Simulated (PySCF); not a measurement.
C3H12NNdO3 at 2 levels of theory: results, times and hardware

C3H12NNdO3 has 20 atoms, and is taken here with a charge of −1 and with spin multiplicity 1. A run at the B3LYP level (189 basis functions) finished in 15 s in PySCF, on 4 threads of an Arm Neoverse V1, building on an earlier run. Every run below took under a minute.

Neighbour distances include: Nd–O 2.35 Å, Nd–N 2.82 Å, C–O 1.35 Å, N–H 1.02 Å. Single points with forces, run with PySCF 2.14.0. Settings: Nd lcecp-0-SVP with ECP50, O def2-SVP, C def2-SVP, H def2-SVP, N def2-SVP (189 functions); density fitting; 4 f electrons in the core, outside the multiplicity; started from an earlier run. Hardware for each run: 4 threads of an Arm Neoverse V1.

Method  Energy (hartree)  HOMO–LUMO gap (eV)  Wall time
TPSS    −429.64515        2.68                24 s
B3LYP   −429.60191        4.00                15 s

No ratio is drawn from the two times, because of a start from an earlier run.

The B3LYP run was launched with:
    OMP_NUM_THREADS=4 python run.py

Each time is the wall time of a single run on a shared host, where other jobs can slow it. The results hold for the settings shown, and need not be converged.
